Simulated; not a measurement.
# Timings for GePNH5: HF and r²SCAN

GePNH5 (SMILES N[P][GeH3]) has 8 atoms, and is taken here as neutral and with spin multiplicity 2. A run at the r²SCAN-D4/def2-SVP level (89 basis functions) finished in 1.3 s, on 2 threads of an Intel Xeon 6975P-C (Granite Rapids). Every run below took under ten seconds.

Neighbour distances: Ge–P 2.30 Å, P–N 1.69 Å, Ge–H 1.50 to 1.51 Å, N–H 1.01 Å. Single points, computed with an electronic-structure code. Settings: unrestricted. Each run used 2 threads of an Intel Xeon 6975P-C (Granite Rapids).
- r²SCAN-D4 (def2-SVP, 89 functions; no search from other starts): 1.3 s; energy −2475.61227 hartree
- HF (STO-3G, 37 functions): 0.16 s; energy −2445.31554 hartree

No cost ratio is given, since the runs differ in settings.

The r²SCAN-D4/def2-SVP run was launched with `dft run input.yaml --threads 2 --pin off --max-ram 4350MiB --events-out events.jsonl --progress --plain --runs-dir runs`.

Times are wall-clock times, each measured once on a host shared with other jobs, which makes it rough. The times of the program are those of a development build of December 2026. Unless noted, its times include a search for a lower state from other starts. The results hold for the settings shown, and need not be converged.
